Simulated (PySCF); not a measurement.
# How long does PBE0 take for C6H14PSi?

C6H14PSi (SMILES C=CC1C([SiH3])C[PH+]1C) has 22 atoms, and is taken here with a charge of +1 and with spin multiplicity 1. An NMR calculation at the PBE0/pcSseg-1 level (220 basis functions) needed 34 s in PySCF, on 1 thread of an Arm Neoverse V2.

Neighbour distances include: C–P 1.79 to 1.84 Å, Si–C 1.92 Å, C–C 1.33 to 1.57 Å, P–H 1.41 Å. NMR calculations, run with PySCF 2.14.0 (with in-house routines). Settings: pcSseg-1 (220 functions); density fitting. Each one ran with 1 thread of an Arm Neoverse V2.
- PBE0 (continuum solvent, water): 34 s; mean C shielding 122.5 ppm, mean H shielding 27.24 ppm, HOMO–LUMO gap 7.29 eV
- mPW1PW91: 40 s; mean C shielding 121.0 ppm, mean H shielding 27.31 ppm, HOMO–LUMO gap 6.92 eV

No cost ratio is given, since the runs differ in settings.

Times are wall-clock times, each measured once on a host shared with other jobs, which makes it rough. The results hold for the settings shown, and need not be converged.
